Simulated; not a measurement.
# Cu2Te at 3 levels of theory: results, times and hardware

Cu2Te has 3 atoms, and is taken here with a charge of +1 and with spin multiplicity 2. A run at the PBE0-D4/def2-TZVP level (140 basis functions) needed 7.0 s, on 2 threads of an Arm Neoverse V2, building on an earlier run. Every run below took under a minute.

Neighbour distances: Cu–Te 2.42 Å, Cu–Cu 2.64 Å. Single points, run with an electronic-structure code. Settings: def2-TZVP (140 functions); unrestricted; no search from other starts; core potential; started from an earlier run. Each run used 2 threads of an Arm Neoverse V2.

| Method | Energy (hartree) | Wall time |
| --- | --- | --- |
| PBE-D4 | −3548.39093 | 4.3 s |
| r²SCAN-D4 | −3548.95200 | 11 s |
| PBE0-D4 | −3548.39857 | 7.0 s |

No ratio to PBE-D4 is drawn for r²SCAN-D4 or PBE0-D4, because of a start from an earlier run.

The PBE0-D4 run was launched with `dft run in.yaml --threads 2 --pin off --events-out ev --progress --plain --max-ram 4352MiB`.

Times are wall-clock times, each measured once on a shared host, where other jobs can slow it. The times of the program are those of a development build of December 2026. Results belong to these settings; their convergence is not shown here.
